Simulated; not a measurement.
# How long does PBE0 take for Ag3H3?

Ag3H3 has 6 atoms, and is taken here as neutral and with spin multiplicity 1. A run at the PBE0-D4/def2-TZVP level (138 basis functions) finished in 1.6 s, on 4 threads of an Arm Neoverse V2, building on an earlier run. Every run below took under ten seconds.

Neighbour distances: Ag–Ag 2.79 to 2.92 Å, Ag–H 1.71 to 2.00 Å, H–H 0.77 Å. Single points, run with an electronic-structure code. Settings: def2-TZVP (138 functions); no search from other starts; core potential; started from an earlier run. Each one ran with 4 threads of an Arm Neoverse V2.
- PBE-D4: 1.4 s; energy −442.81367 hartree, HOMO–LUMO gap 1.71 eV
- r²SCAN-D4: 3.1 s; energy −442.91816 hartree, HOMO–LUMO gap 1.94 eV
- PBE0-D4: 1.6 s; energy −442.74839 hartree, HOMO–LUMO gap 2.85 eV

No ratio to PBE-D4 is drawn for r²SCAN-D4 or PBE0-D4, because of a start from an earlier run.

The PBE0-D4 run was launched with `dft run in.yaml --threads 4 --pin off --events-out ev --progress --plain --max-ram 3916MiB`.

Each time is the wall time of a single run on a shared host, where other jobs can slow it. The program was a development build of December 2026, and later builds may differ in speed. Results belong to these settings; their convergence is not shown here.
